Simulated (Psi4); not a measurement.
# How long does M06-L take for HSO2Cl?

HSO2Cl has 5 atoms, and is taken here with a charge of −1 and with spin multiplicity 2. A run at the M06-L/6-311+G** level (110 basis functions) took 36 s in Psi4, on 1 thread of an AMD EPYC 9R45 (Zen 5). Every run below took under a minute.

Neighbour distances: S–Cl 2.04 Å, S–O 1.42 Å, S–H 1.40 Å. Single points, computed with Psi4 1.11. Settings: 6-311+G** (110 functions); unrestricted. Each run used 1 thread of an AMD EPYC 9R45 (Zen 5).
- revPBE (also forces): 19 s; energy −1009.23726 hartree
- M06-L: 36 s; energy −1009.39923 hartree

No ratio is drawn from the two times, since the runs differ in settings. The highest filled level lies above zero in at least one run, where the extra charge is then held only by the finite basis.

The M06-L run was launched with `python job.py`.

Each time is the wall time of a single run on a host shared with other jobs, which makes it rough. Results belong to these settings; their convergence is not shown here.
